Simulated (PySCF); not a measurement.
# What PBE and PBE0 cost for C3H4BrFN2

C3H4BrFN2 has 11 atoms, and is taken here as neutral and with spin multiplicity 1. An NMR calculation at the PBE0/pcSseg-1 level (163 basis functions) took 44 s in PySCF, on 1 thread of an Intel Xeon at 2.7 GHz. Every run below took under a minute.

Neighbour distances include: Br–F 1.89 Å, N–Br 2.27 Å, N–N 1.32 Å, C–N 1.32 to 1.34 Å. NMR calculations with field gradients, computed with PySCF 2.14.0 (with in-house routines). Settings: density fitting. Hardware for each run: 1 thread of an Intel Xeon at 2.7 GHz.

| Method | Basis | Mean C shielding (ppm) | Mean H shielding (ppm) | HOMO–LUMO gap (eV) | Wall time | Notes |
| --- | --- | --- | --- | --- | --- | --- |
| PBE | 6-31G (89 functions) | 81.9 | 25.61 | 3.60 | 38 s | also a triplet excitation |
| PBE0 | pcSseg-1 (163 functions) | 57.6 | 23.81 | 6.23 | 44 s |  |

No cost ratio is given, since the runs differ in settings.

Each time is the wall time of a single run on a shared host, where other jobs can slow it. The results hold for the settings shown, and need not be converged.
